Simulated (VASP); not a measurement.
# NaSrHfNbO6: results and run times by method

The system is a crystal of composition NaSrHfNbO6. A run at the HSE06 level (10 atoms, 4×4×4 k mesh) finished in 25 min in VASP, on one NVIDIA H100 GPU and 1 MPI rank on an AMD EPYC 7R13 (Zen 3).

Cell: 10 atoms, space group I-4m2, edges of 5.771, 5.888 and 5.888 Å, angles of 58.7°, 60.7° and 60.7°, 14.14 Å³ per atom. Single points with forces and stress, run with VASP 6.6.1. Settings: plane waves to 520 eV with PAW (Hf_pv, Na_pv, Nb_sv, O, Sr_sv); a 4×4×4 k mesh; no spin polarisation. Hardware for each run: one NVIDIA H100 GPU and 1 MPI rank on an AMD EPYC 7R13 (Zen 3).

| Method | Gap (eV) | Pressure (GPa) | Largest force (eV/Å) | Wall time | Notes |
| --- | --- | --- | --- | --- | --- |
| PBE | 2.37 | −7.7 | 0.133 | 23 s |  |
| HSE06 | 3.72 | −12.8 | 0.099 | 25 min | PRECFOCK = Fast; also fields on a grid |

No cost ratio is given, since the runs differ in settings. From PBE to HSE06 the gap goes from 2.37 to 3.72 eV. The time of HSE06 includes a first step with PBE, which took 58 s. A busy host probably lengthened the run of HSE06.

Each step of the HSE06 run was launched with `mpirun -np 1 vasp_std > vasp.out`.

Times are wall-clock times, each measured once on a shared host, where other jobs can slow it. Gaps are read on the k mesh, which can miss the band edges. The results hold for the settings shown, and need not be converged.
